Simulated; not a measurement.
# C2H6F3NSn at 11 levels of theory: results, times and hardware

C2H6F3NSn (SMILES C[N](C)[Sn]([F])([F])[F]) has 13 atoms, and is taken here as neutral and with spin multiplicity 1. A run at the CCSD(T)/def2-TZVPP level (320 basis functions) took 26 s, on one NVIDIA H100 GPU and 2 threads of an AMD EPYC 7R13 (Zen 3).

Neighbour distances: Sn–F 1.89 to 1.90 Å, Sn–N 1.98 Å, C–N 1.45 Å, C–H 1.09 to 1.10 Å. Single points, run with an electronic-structure code. Settings: core potential. Each run used one NVIDIA H100 GPU and 2 threads of an AMD EPYC 7R13 (Zen 3).

| Method | Basis | Energy (hartree) | Correlation energy (hartree) | HOMO–LUMO gap (eV) | Dipole (D) | Wall time | Notes |
| --- | --- | --- | --- | --- | --- | --- | --- |
| LDA | def2-TZVPP (320 functions) | −645.24926 | – | 2.56 | – | 14 s |  |
| BLYP-D4 | def2-TZVPP (320 functions) | −648.57208 | – | 2.73 | – | 9.0 s |  |
| B97M-V | def2-TZVPP (320 functions) | −648.57187 | – | 3.34 | – | 12 s |  |
| r²SCAN-D4 | def2-TZVPP (320 functions) | −648.56844 | – | 3.29 | 4.23 | 14 s | also forces |
| HSE06-D4 | def2-TZVPP (320 functions) | −648.22790 | – | 4.40 | – | 9.5 s |  |
| LC-ωPBE | def2-TZVPP (320 functions) | −648.48078 | – | 10.31 | – | 8.0 s |  |
| PBE0-D4 | def2-TZVPP (320 functions) | −648.24965 | – | 5.18 | – | 10 s |  |
| PBE-QIDH | def2-TZVPP (320 functions) | −647.99597 | – | – | – | 16 s | 10 frozen orbitals |
| MP2 | def2-QZVPP (604 functions) | −647.60067 | −1.95684 | – | – | 14 s | 10 frozen orbitals |
| RPA@PBE | def2-TZVPP (320 functions) | −647.98745 | −2.47414 | – | – | 12 s | 10 frozen orbitals |
| CCSD(T) | def2-TZVPP (320 functions) | −647.32009 | −1.70205 | – | – | 26 s | 10 frozen orbitals |

No ratio to LDA/def2-TZVPP is drawn for the higher levels, because of different settings or a GPU on a shared host.

The CCSD(T)/def2-TZVPP run was launched with `dft run in.yaml --threads 2 --pin off --events-out ev --progress --plain --max-ram 32768MiB --backend cuda --devices 0, --max-vram 18GiB`.

Times are wall-clock times, each measured once on a shared host, where other jobs can slow it. Other jobs may have used the GPU too. The times of the program are those of a development build of December 2026. Unless noted, its times include a search for a lower state from other starts. The results hold for the settings shown, and need not be converged.
